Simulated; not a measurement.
# In2O3: results and run times by method

The system is a crystal of composition In2O3. A run at the HSE06 level (10 atoms, 4×4×2 k mesh) took 90 s, on one NVIDIA H100 GPU and 2 threads of an AMD EPYC 7R13 (Zen 3). Every run below took under five minutes.

Cell: 10 atoms, space group C2/m, edges of 6.284, 6.284 and 6.862 Å, angles of 105.7°, 105.7° and 30.5°, 13.20 Å³ per atom. Single points with forces, stress and bands on a path, run with an electronic-structure code. Settings: no spin polarisation.
- PBE (plane waves to 420 eV with PAW; 8×8×4 mesh; also fields on a grid): 17 s on 2 threads of an AMD EPYC 7R13 (Zen 3); gap 0.99 eV, pressure 6.1 GPa, largest force 0.108 eV/Å
- r²SCAN (plane waves to 500 eV with PAW; 8×8×4 mesh): 26 s on 2 threads of an AMD EPYC 7R13 (Zen 3); gap 1.56 eV, pressure 0.0 GPa, largest force 0.004 eV/Å
- HSE06 (plane waves to 420 eV with PAW; 4×4×2 mesh): 90 s on one NVIDIA H100 GPU and 2 threads of an AMD EPYC 7R13 (Zen 3); gap 2.52 eV, pressure −1.0 GPa, largest force 0.081 eV/Å
- PBE0 (plane waves to 420 eV with PAW; 4×4×2 mesh): 50 s on one NVIDIA H100 GPU and 2 threads of an AMD EPYC 7R13 (Zen 3); gap 3.22 eV, pressure −1.1 GPa, largest force 0.085 eV/Å

No ratio to PBE is drawn for r²SCAN, HSE06 or PBE0, since the runs differ in hardware or settings.

Starting cell: 10 atoms, space group C2/m, edges of 6.853, 6.853 and 6.559 Å, angles of 104.1°, 104.1° and 28.9°, 14.42 Å³ per atom. Relaxations of cell and atoms, computed with an electronic-structure code. Settings: an 8×8×4 k mesh; no spin polarisation. Hardware for each run: 2 threads of an AMD EPYC 7R13 (Zen 3).
- PBEsol (plane waves to 420 eV with PAW): 2.9 min; relaxed volume 13.19 Å³/atom, gap 0.89 eV
- r²SCAN (plane waves to 500 eV with PAW): 3.9 min; relaxed volume 13.20 Å³/atom, gap 1.56 eV

No cost ratio is given, since the runs differ in settings.

The r²SCAN (relaxation) run was launched with `dft run input.yaml --threads 2 --pin off --max-ram 20275MiB --backend cpu --events-out ev --progress --plain --runs-dir out`.

Each time is the wall time of a single run on a shared host, where other jobs can slow it. Other jobs may have used the GPU too. The program was a development build of December 2026, and later builds may differ in speed. Gaps are read on the k mesh, which can miss the band edges. The results hold for the settings shown, and need not be converged.
